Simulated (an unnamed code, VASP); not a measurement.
Be3Zn5Te3Se5: results and run times by method

The system is an interface cell of composition Be3Zn5Te3Se5. A run at the HSE06 level (16 atoms, 4×4×1 k mesh) finished in 2.6 min in the unnamed code, on 7 threads of an Arm Neoverse V2.

Cell: 16 atoms, edges of 3.983, 3.983 and 22.454 Å, angles of 90°. Single points with forces, populations and analysis of states, run with the unnamed code. Settings: a 4×4×1 k mesh; no spin polarisation.

Method  Basis        Gap (eV)  Largest force (eV/Å)  Wall time  Hardware                                            Notes
r²SCAN  PAW, 500 eV  1.88      0.033                 4.4 s      1 × NVIDIA H100 + 4 threads, AMD EPYC 7R13 (Zen 3)
HSE06   PAW, 420 eV  2.32      0.162                 2.6 min    7 threads, Arm Neoverse V2
HSE06   PAW, 420 eV  2.32      0.162                 34 s       1 × NVIDIA H100 + 4 threads, AMD EPYC 7R13 (Zen 3)  also fields on a grid

No ratio to r²SCAN is drawn for HSE06 (CPU) or HSE06 (GPU), since the runs differ in hardware or settings.

The cell is the same as above. Single points with forces and stress, computed with VASP 6.6.1. Settings: no spin polarisation. Each run used 1 MPI rank on an AMD EPYC (Zen 5).

Method  Basis                         k mesh  Gap (eV)  Largest force (eV/Å)  Notes
PBEsol  PAW (Be, Se, Te, Zn), 520 eV  6×6×1   1.30      0.012                 also fields on a grid
r²SCAN  PAW (Be, Se, Te, Zn), 580 eV  4×4×1   1.88      0.038

r²SCAN includes a first step with PBE.

Each step of the r²SCAN (VASP) run was launched with:
    mpirun -np 1 vasp_std > vasp.out

Each time is the wall time of a single run on a host shared with other jobs, which makes it rough. Other jobs may have used the GPU too. The unnamed code was a development build of December 2026, and later builds may differ in speed. Gaps lie between the cell's highest filled and lowest empty level on the k mesh. The results hold for the settings shown, and need not be converged.
